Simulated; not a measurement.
# Timings for BSiH4S: HF and r²SCAN

BSiH4S (SMILES B=[S+][SiH3]) has 7 atoms, and is taken here with a charge of +1 and with spin multiplicity 1. A run at the r²SCAN-D4/def2-SVP level (70 basis functions) finished in 3.6 s, on 1 thread of an Intel Xeon at 2.5 GHz (Skylake/Cascade Lake). Every run below took under ten seconds.

Neighbour distances: Si–S 2.42 Å, B–S 1.61 Å, Si–H 1.46 Å, B–H 1.14 Å. Single points, computed with an electronic-structure code. Each one ran with 1 thread of an Intel Xeon at 2.5 GHz (Skylake/Cascade Lake).
- r²SCAN-D4 (def2-SVP, 70 functions; no search from other starts): 3.6 s; energy −714.32157 hartree, HOMO–LUMO gap 4.83 eV
- HF (STO-3G, 27 functions): 0.86 s; energy −705.28896 hartree

No cost ratio is given, since the runs differ in settings.

The r²SCAN-D4/def2-SVP run was launched with `dft run input.yaml --threads 1 --pin off --max-ram 2610MiB --events-out events.jsonl --progress --plain --runs-dir runs`.

Times are wall-clock times, each measured once on a host shared with other jobs, which makes it rough. The times of the program are those of a development build of December 2026. Unless noted, its times include a search for a lower state from other starts. The results hold for the settings shown, and need not be converged.
